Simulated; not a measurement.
# How long does CCSD(T) take for C6H6N2?

C6H6N2 (SMILES C#Cc1cn[nH]c1C) has 14 atoms, and is taken here as neutral and with spin multiplicity 1. A run at the CCSD(T)/def2-SVP level (142 basis functions) finished in 89 s, on 2 threads of an Intel Xeon at 2.5 GHz (Skylake/Cascade Lake). Every run below took under five minutes.

Neighbour distances include: N–N 1.33 Å, C–N 1.32 to 1.35 Å, C–C 1.21 to 1.48 Å, N–H 1.01 Å. Single points, computed with an electronic-structure code. Each run used 2 threads of an Intel Xeon at 2.5 GHz (Skylake/Cascade Lake).
- MP2 (def2-TZVPP, 332 functions; 8 frozen orbitals): 48 s; energy −340.98477 hartree, correlation energy −1.34656 hartree
- CCSD(T) (def2-SVP, 142 functions; 8 frozen orbitals): 89 s; energy −340.45480 hartree, correlation energy −1.19579 hartree

No ratio is drawn from the two times, since the runs differ in settings.

Another geometry was used too. Neighbour distances include: N–N 1.33 Å, C–N 1.31 to 1.35 Å, C–C 1.20 to 1.48 Å, N–H 1.01 Å. Single point, computed with an electronic-structure code. Settings: def2-SVP (142 functions); no search from other starts. r²SCAN-D4 took 2.9 s on 4 threads of an Arm Neoverse N1. Result: energy −341.22335 hartree.

The CCSD(T)/def2-SVP run was launched with `dft run input.yaml --threads 2 --pin off --max-ram 5220MiB --events-out events.jsonl --progress --plain --runs-dir runs`.

Each time is the wall time of a single run on a shared host, where other jobs can slow it. The times of the program are those of a development build of December 2026. Unless noted, its times include a search for a lower state from other starts. Results belong to these settings; their convergence is not shown here.
